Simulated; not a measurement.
# Timings for SiNH2I: PBE, CCSD(T) and more

SiNH2I (SMILES N=[SiH]I) has 5 atoms, and is taken here as neutral and with spin multiplicity 1. A run at the CCSD(T)/def2-TZVPP level (151 basis functions) took 96 s, on 4 threads of an Arm Neoverse V2. Every run below took under five minutes.

Neighbour distances: Si–I 2.59 Å, Si–N 1.72 Å, Si–H 1.21 Å, N–H 1.09 Å. The geometry need not be a minimum. Single points with forces, computed with an electronic-structure code. Settings: def2-TZVPP (151 functions); core potential. Hardware for each run: 4 threads of an Arm Neoverse V2.

| Method | Energy (hartree) | Correlation energy (hartree) | HOMO–LUMO gap (eV) | Dipole (D) | Wall time | Notes |
| --- | --- | --- | --- | --- | --- | --- |
| LDA | −641.11283 | – | – | 0.87 | 0.70 s |  |
| PBE-D4 | −642.92219 | – | – | 0.89 | 1.1 s |  |
| r²SCAN-D4 | −643.19899 | – | – | 0.99 | 2.0 s |  |
| CAM-B3LYP-D4 | −643.11996 | – | – | 1.25 | 1.7 s |  |
| PBE0-D4 | −642.96403 | – | 5.17 | 1.12 | 1.3 s |  |
| ωB97M-V | −643.07629 | – | – | 1.22 | 4.5 s |  |
| CCSD(T) | −642.01492 | −0.84253 | – | – | 96 s | 10 frozen orbitals |

On like hardware and at like settings, r²SCAN-D4 took about 2.0 times as long as PBE-D4, ωB97M-V about 4.2 times and CCSD(T) about 91 times.

The CCSD(T) run was launched with `dft run in.yaml --threads 4 --pin off --events-out ev --progress --plain --max-ram 5222MiB`.

Times are wall-clock times, each measured once on a host shared with other jobs, which makes it rough. The times of the program are those of a development build of December 2026. Unless noted, its times include a search for a lower state from other starts. Results belong to these settings; their convergence is not shown here.
